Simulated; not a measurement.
# Timings for C3H12B8: PBE, PBE0 and more

C3H12B8 has 23 atoms, and is taken here with a charge of −1 and with spin multiplicity 2. A run at the PBE0-D4/def2-TZVP level (413 basis functions) needed 31 s, on 4 threads of an Intel Xeon 6975P-C (Granite Rapids). Every run below took under a minute.

Neighbour distances include: C–C 1.52 Å, B–C 1.66 to 1.73 Å, B–B 1.77 to 1.84 Å, C–H 1.10 Å. Single points, computed with an electronic-structure code. Settings: def2-TZVP (413 functions); unrestricted; no search from other starts. Each one ran with 4 threads of an Intel Xeon 6975P-C (Granite Rapids).

| Method | Energy (hartree) | Wall time | Notes |
| --- | --- | --- | --- |
| PBE-D4 | −320.06411 | 11 s | started from an earlier run |
| BHLYP-D4 | −320.32299 | 30 s | started from an earlier run |
| PBE0-D4 | −320.13665 | 31 s |  |

No ratio to PBE-D4 is drawn for BHLYP-D4 or PBE0-D4, because of different settings or a start from an earlier run. The highest filled level lies above zero in at least one run, where the extra charge is then held only by the finite basis.

The PBE0-D4 run was launched with `dft run in.yaml --threads 4 --pin off --events-out ev --progress --plain --max-ram 6963MiB`.

Each time is the wall time of a single run on a host shared with other jobs, which makes it rough. The program was a development build of December 2026, and later builds may differ in speed. Results belong to these settings; their convergence is not shown here.
